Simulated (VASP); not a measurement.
# Timings for K2H: PBE and r²SCAN

The system is a crystal of composition K2H. A run at the r²SCAN level (3 atoms, 12×12×6 k mesh) took 27 min in VASP, with 1 MPI rank on an AMD EPYC (Zen 3).

Cell: 3 atoms, space group P3m1, edges of 4.457, 4.457 and 7.785 Å, angles of 90°, 90° and 120°, 44.64 Å³ per atom. Single points with forces and stress, computed with VASP 6.6.1. Settings: a 12×12×6 k mesh; no spin polarisation.
- PBE (plane waves to 500 eV with PAW (H, K_sv)): 2.8 min with 1 MPI rank on an Intel Xeon; no gap, pressure 0.0 GPa, largest force 0.003 eV/Å
- r²SCAN (plane waves to 550 eV with PAW (H, K_sv)): 27 min with 1 MPI rank on an AMD EPYC (Zen 3); no gap, pressure 0.0 GPa, largest force 0.031 eV/Å

No cost ratio is given, since the runs differ in hardware and settings. The time of r²SCAN includes a first step with PBE, which took 5.4 min.

Each step of the r²SCAN run was launched with `mpirun -np 1 vasp_std > vasp.out`.

Each time is the wall time of a single run on a shared host, where other jobs can slow it. Results belong to these settings; their convergence is not shown here.
